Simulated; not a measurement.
# The cost of calculations on In14CO24

The system is a supercell of composition In14CO24. A run at the PBE0 level (39 atoms, 1×1×1 shifted k mesh) finished in 80 s, on 8 threads of an AMD EPYC 9R45 (Zen 5), building on an earlier run. Every run below took under five minutes.

Cell: 39 atoms, edges of 8.910 Å, angles of 109.5°, 13.96 Å³ per atom. Single points with forces, run with an electronic-structure code. Settings: plane waves to 420 eV with PAW (an earlier set); a 1×1×1 shifted k mesh; no spin polarisation. Each run used 8 threads of an AMD EPYC 9R45 (Zen 5).

| Method | Gap (eV) | Largest force (eV/Å) | Wall time | Notes |
| --- | --- | --- | --- | --- |
| PBE | none | 1.581 | 4.3 s |  |
| PBE0 | 1.12 | 1.962 | 80 s | started from an earlier run |

No ratio is drawn from the two times, since the runs differ in settings. PBE0 gives a gap of 1.12 eV where PBE gives none. At one k point in this cell, the results of PBE0 may be off. The forces show that the atoms are well away from equilibrium.

The PBE0 run was launched with `dft run input.yaml --threads 8 --pin off --max-ram 19783MiB --backend cpu --events-out ev --progress --plain --runs-dir out`.

Times are wall-clock times, each measured once on a shared host, where other jobs can slow it. The program was a development build of December 2026, and later builds may differ in speed. Gaps lie between the cell's highest filled and lowest empty level on the k mesh. The 1×1×1 mesh is coarse, and a denser one would cost more. Results belong to these settings; their convergence is not shown here.
